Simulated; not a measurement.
# What B3LYP5 and ωB97 cost for C2H4AlB2Cl

C2H4AlB2Cl has 10 atoms, and is taken here with a charge of +1 and with spin multiplicity 2. A run at the ωB97/aug-pcseg-2 level (376 basis functions) took 76 s, on 4 threads of an Arm Neoverse V2. Every run below took under five minutes.

Neighbour distances include: B–Cl 1.75 Å, Al–C 1.95 Å, C–C 1.39 Å, B–C 1.51 to 1.97 Å. Single points, computed with an electronic-structure code. Each run used 4 threads of an Arm Neoverse V2.

| Method | Basis | Energy (hartree) | Wall time | Notes |
| --- | --- | --- | --- | --- |
| B3LYP5 | def2-mTZVP (132 functions) | −830.45106 | 7.5 s | restricted open-shell |
| ωB97 | aug-pcseg-2 (376 functions) | −830.60260 | 76 s | unrestricted; also forces |

No ratio is drawn from the two times, since the runs differ in settings.

The ωB97/aug-pcseg-2 run was launched with `dft run in.yaml --threads 4 --pin off --events-out ev --progress --plain --max-ram 10444MiB`.

Each time is the wall time of a single run on a host shared with other jobs, which makes it rough. The times of the program are those of a development build of December 2026. Unless noted, its times include a search for a lower state from other starts. Results belong to these settings; their convergence is not shown here.
